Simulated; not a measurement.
C4H5BCl2O2: results and run times by method

C4H5BCl2O2 (SMILES COC(=O)C=CB(Cl)Cl) has 14 atoms, and is taken here as neutral and with spin multiplicity 1. A run at the CCSD(T)/def2-SVP level (159 basis functions) finished in 66 s, on 4 threads of an Arm Neoverse V1. Every run below took under five minutes.

Neighbour distances include: B–Cl 1.76 Å, C–O 1.21 to 1.43 Å, C–C 1.35 to 1.49 Å, B–C 1.55 Å. Single points, run with an electronic-structure code. Hardware for each run: 4 threads of an Arm Neoverse V1.

Method   Basis                       Energy (hartree)  Correlation energy (hartree)  Wall time  Notes
MP2      def2-TZVPP (371 functions)  −1249.60332       −1.56868                      16 s       17 frozen orbitals
CCSD(T)  def2-SVP (159 functions)    −1248.68229       −1.33685                      66 s       17 frozen orbitals

No cost ratio is given, since the runs differ in settings.

Another geometry was used too. Neighbour distances include: B–Cl 1.72 Å, C–O 1.21 to 1.42 Å, C–C 1.34 to 1.48 Å, B–C 1.56 Å. Single point, computed with an electronic-structure code. Settings: def2-SVP (159 functions); no search from other starts. r²SCAN-D4 took 2.6 s on 4 threads of an Arm Neoverse V1. Result: energy −1250.44885 hartree.

The CCSD(T)/def2-SVP run was launched with:
    dft run input.yaml --threads 4 --pin off --max-ram 7830MiB --events-out events.jsonl --progress --plain --runs-dir runs

Times are wall-clock times, each measured once on a shared host, where other jobs can slow it. The times of the program are those of a development build of December 2026. Unless noted, its times include a search for a lower state from other starts. The results hold for the settings shown, and need not be converged.
